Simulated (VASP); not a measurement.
Timings for TiP4O12: PBE and r²SCAN

The system is a periodic cell of composition TiP4O12. A run at the r²SCAN level (34 atoms, 3×3×3 k mesh) needed 5.3 min in VASP, on one NVIDIA H100 GPU and 4 MPI ranks on an AMD EPYC 7R13 (Zen 3). Every run below took under ten minutes.

Cell: 34 atoms, space group C2/c, edges of 7.451, 7.451 and 9.892 Å, angles of 111.4°, 111.4° and 66.9°, 13.36 Å³ per atom. Single points with forces, stress and field gradients, run with VASP 6.6.1. Settings: a 3×3×3 k mesh; no spin polarisation.

Method  Basis                      Gap (eV)  Pressure (GPa)  Largest force (eV/Å)  Wall time  Hardware
PBE     PAW (O, P, Ti_sv), 520 eV  1.75      0.0             0.214                 5.3 min    1 × NVIDIA H100 + 1 MPI rank, AMD EPYC 7R13 (Zen 3)
r²SCAN  PAW (O, P, Ti_sv), 580 eV  2.02      −6.0            1.102                 5.3 min    1 × NVIDIA H100 + 4 MPI ranks, AMD EPYC 7R13 (Zen 3)

No ratio is drawn from the two times, since the runs differ in hardware and settings. The time of r²SCAN includes a first step with PBE, which took 2.9 min. A busy host probably lengthened the run of PBE.

Each step of the r²SCAN run was launched with:
    mpirun -np 4 vasp_std > vasp.out

Times are wall-clock times, each measured once on a shared host, where other jobs can slow it. Other jobs may have used the GPU too. Gaps are read on the k mesh, which can miss the band edges. The results hold for the settings shown, and need not be converged.
